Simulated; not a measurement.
# What PBE and B3LYP cost for C32F16MnN9

C32F16MnN9 has 58 atoms, and is taken here as neutral and with spin multiplicity 1. A run at the B3LYP-D4/def2-SVP level (829 basis functions) took 14 s, on one NVIDIA H100 GPU and 4 threads of an AMD EPYC 7R13 (Zen 3), building on an earlier run.

Neighbour distances: Mn–N 1.49 to 1.99 Å, C–F 1.33 Å, C–N 1.32 to 1.38 Å, C–C 1.40 to 1.46 Å. Single points, computed with an electronic-structure code. Settings: no search from other starts. Each run used one NVIDIA H100 GPU and 4 threads of an AMD EPYC 7R13 (Zen 3).

| Method | Basis | Energy (hartree) | HOMO–LUMO gap (eV) | Dipole (D) | Wall time | Notes |
| --- | --- | --- | --- | --- | --- | --- |
| PBE-D4 | def2-SVP (829 functions) | −4454.61823 | 1.11 | 1.03 | 18 s | density fitting; started from an earlier run; also forces |
| r²SCAN-D4 | def2-SVP (829 functions) | −4456.54848 | 1.37 | – | 18 s | density fitting; started from an earlier run |
| HF | STO-3G (303 functions) | −4386.86262 | 5.72 | – | 11 s |  |
| B3LYP-D4 | def2-SVP (829 functions) | −4458.20353 | 2.06 | – | 14 s | density fitting; started from an earlier run |
| PBE0-D4 | def2-SVP (829 functions) | −4454.50848 | 2.25 | – | 14 s | density fitting; started from an earlier run |

No ratio to PBE-D4/def2-SVP is drawn for r²SCAN-D4/def2-SVP, B3LYP-D4/def2-SVP or PBE0-D4/def2-SVP, since the runs differ in settings.

The B3LYP-D4/def2-SVP run was launched with `dft run in.yaml --threads 4 --pin off --events-out ev --progress --plain --max-ram 46080MiB --backend cuda --devices 0, --max-vram 37GiB`.

Times are wall-clock times, each measured once on a shared host, where other jobs can slow it. Other jobs may have used the GPU too. The program was a development build of December 2026, and later builds may differ in speed. Results belong to these settings; their convergence is not shown here.
